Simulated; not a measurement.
# How long does r²SCAN take for FeZn?

The system is a crystal of composition FeZn. A relaxation of cell and atoms at the r²SCAN level (2 atoms, 22×22×14 k mesh) needed 6.7 min, on 1 thread of an Arm Neoverse V1.

Starting cell: 2 atoms, space group P4/mmm, edges of 2.542, 2.542 and 3.870 Å, angles of 90°, 12.50 Å³ per atom. Relaxations of cell and atoms, run with an electronic-structure code. Further output: populations. Settings: spin-polarised.

| Method | Basis | k mesh | Relaxed volume (Å³/atom) | Gap (eV) | Net moment (μB) | Wall time | Hardware |
| --- | --- | --- | --- | --- | --- | --- | --- |
| PBE | PAW, 420 eV | 22×22×14 | 12.68 | none | 2.33 | 4.2 min | 1 thread, Intel Xeon Platinum 8375C (Ice Lake) |
| PBEsol | PAW, 420 eV | 16×16×12 | 12.01 | none | 2.26 | 2.0 min | 1 thread, Arm Neoverse V2 |
| r²SCAN | PAW, 500 eV | 22×22×14 | 12.51 | none | 2.52 | 6.7 min | 1 thread, Arm Neoverse V1 |

No ratio to PBE is drawn for r²SCAN, since the runs differ in hardware and settings.

The r²SCAN run was launched with `dft run input.yaml --threads 1 --pin off --max-ram 2560MiB --backend cpu --events-out ev --progress --plain --runs-dir out`.

Times are wall-clock times, each measured once on a shared host, where other jobs can slow it. The times of the program are those of a development build of December 2026. With spin, its times can include a search for a lower state. Some runs may not have reached the lowest state. The results hold for the settings shown, and need not be converged.
